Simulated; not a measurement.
# Timings for Sn32NO64: PBE, HSE06 and more

The system is a supercell of composition Sn32NO64 with a charge of −1 per cell. A run at the HSE06 level (97 atoms, 1×1×1 k mesh) needed 64 s, on one NVIDIA H100 GPU and 4 threads of an AMD EPYC 7R13 (Zen 3), building on an earlier run. Every run below took under five minutes.

Cell: 97 atoms, edges of 11.626, 11.626 and 13.654 Å, angles of 54°, 54° and 71.9°, 12.45 Å³ per atom. Single points with forces, computed with an electronic-structure code. Settings: a 1×1×1 k mesh; no spin polarisation. Hardware for each run: one NVIDIA H100 GPU and 4 threads of an AMD EPYC 7R13 (Zen 3).

| Method | Basis | Gap (eV) | Largest force (eV/Å) | Wall time | Notes |
| --- | --- | --- | --- | --- | --- |
| PBE | PAW (an earlier set), 420 eV | 2.21 | 0.005 | 3.9 s | started from an earlier run |
| r²SCAN | PAW (an earlier set), 500 eV | 2.54 | 0.228 | 4.7 s |  |
| HSE06 | PAW (an earlier set), 420 eV | 2.83 | 0.727 | 64 s | started from an earlier run; also populations and analysis of states |

No ratio to PBE is drawn for r²SCAN or HSE06, since the runs differ in settings. The gap is 0.62 eV wider with HSE06 than with PBE. At one k point in this cell, the results of HSE06 may be off.

Each time is the wall time of a single run on a shared host, where other jobs can slow it. Other jobs may have used the GPU too. The program was a development build of December 2026, and later builds may differ in speed. Gaps lie between the cell's highest filled and lowest empty level on the k mesh. Results belong to these settings; their convergence is not shown here.
